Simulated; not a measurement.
# Timings for C8H20Ge: BLYP, CCSD(T) and more

C8H20Ge (SMILES C[CH2][Ge]([CH2]C)([CH2]C)[CH2]C) has 29 atoms, and is taken here as neutral and with spin multiplicity 1. A run at the CCSD(T)/def2-TZVPP level (576 basis functions) finished in 3.5 min, on one NVIDIA H100 GPU and 4 threads of an AMD EPYC 7R13 (Zen 3). Every run below took under five minutes.

Neighbour distances: Ge–C 1.97 Å, C–C 1.52 Å, C–H 1.09 Å. Single points, computed with an electronic-structure code. Hardware for each run: one NVIDIA H100 GPU and 4 threads of an AMD EPYC 7R13 (Zen 3).

| Method | Basis | Energy (hartree) | Correlation energy (hartree) | HOMO–LUMO gap (eV) | Wall time | Notes |
| --- | --- | --- | --- | --- | --- | --- |
| BLYP-D4 | def2-TZVPP (576 functions) | −2393.93158 | – | 6.13 | 4.0 s |  |
| revPBE-D4 | def2-TZVPP (576 functions) | −2393.84270 | – | 6.30 | 3.2 s |  |
| B97M-V | def2-TZVPP (576 functions) | −2393.66144 | – | 6.61 | 5.5 s |  |
| r²SCAN-D4 | def2-TZVPP (576 functions) | −2393.83216 | – | 7.07 | 6.5 s | also forces |
| CAM-B3LYP-D4 | def2-TZVPP (576 functions) | −2393.98594 | – | 10.33 | 6.5 s |  |
| HSE06-D4 | def2-TZVPP (576 functions) | −2393.37863 | – | 7.44 | 3.2 s |  |
| PBE0-D4 | def2-TZVPP (576 functions) | −2393.40062 | – | 8.21 | 3.5 s |  |
| PBE-QIDH | def2-TZVPP (576 functions) | −2393.01912 | – | – | 5.5 s | 17 frozen orbitals |
| MP2 | def2-QZVPP (1145 functions) | −2392.18604 | −2.04350 | – | 22 s | 17 frozen orbitals |
| RPA@PBE | def2-TZVPP (576 functions) | −2392.81390 | −2.82649 | – | 8.0 s | 17 frozen orbitals |
| CCSD(T) | def2-TZVPP (576 functions) | −2391.94478 | −1.85791 | – | 3.5 min | 17 frozen orbitals |

No ratio to BLYP-D4/def2-TZVPP is drawn for the higher levels, because of different settings or a GPU on a shared host.

The CCSD(T)/def2-TZVPP run was launched with `dft run in.yaml --threads 4 --pin off --events-out ev --progress --plain --max-ram 46080MiB --backend cuda --devices 0, --max-vram 37GiB`.

Each time is the wall time of a single run on a shared host, where other jobs can slow it. Other jobs may have used the GPU too. The program was a development build of December 2026, and later builds may differ in speed. Unless noted, its times include a search for a lower state from other starts. The results hold for the settings shown, and need not be converged.
